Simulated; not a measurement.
# The cost of calculations on In4SbN3

The system is a crystal of composition In4SbN3. A run at the HSE06 level (8 atoms, 4×4×4 k mesh) finished in 2.5 min, on 4 threads of an Arm Neoverse V2.

Cell: 8 atoms, space group I-42m, edges of 6.453 Å, angles of 129.9°, 129.9° and 73.6°, 19.29 Å³ per atom. Single points with forces, stress and bands on a path, computed with an electronic-structure code. Settings: no spin polarisation. Each one ran with 4 threads of an Arm Neoverse V2.

| Method | Basis | k mesh | Gap (eV) | Pressure (GPa) | Largest force (eV/Å) | Wall time |
| --- | --- | --- | --- | --- | --- | --- |
| PBE | PAW, 420 eV | 6×6×6 | none | 2.9 | 0.054 | 13 s |
| r²SCAN | PAW, 500 eV | 6×6×6 | none | 0.0 | 0.002 | 13 s |
| HSE06 | PAW, 420 eV | 4×4×4 | none | −0.9 | 0.032 | 2.5 min |

No ratio to PBE is drawn for r²SCAN or HSE06, since the runs differ in settings.

Starting cell: 8 atoms, space group I-42m, edges of 6.518 Å, angles of 129.8°, 129.8° and 73.7°, 19.91 Å³ per atom. Relaxation of cell and atoms, run with an electronic-structure code. Further output: fields on a grid. Settings: plane waves to 500 eV with PAW; a 6×6×6 k mesh; no spin polarisation. r²SCAN took 53 s on 4 threads of an Arm Neoverse V2. Result: relaxed volume 19.29 Å³/atom, no gap.

The HSE06 run was launched with `dft run input.yaml --threads 4 --pin off --max-ram 6451MiB --backend cpu --events-out ev --progress --plain --runs-dir out`.

Times are wall-clock times, each measured once on a host shared with other jobs, which makes it rough. The program was a development build of December 2026, and later builds may differ in speed. The results hold for the settings shown, and need not be converged.
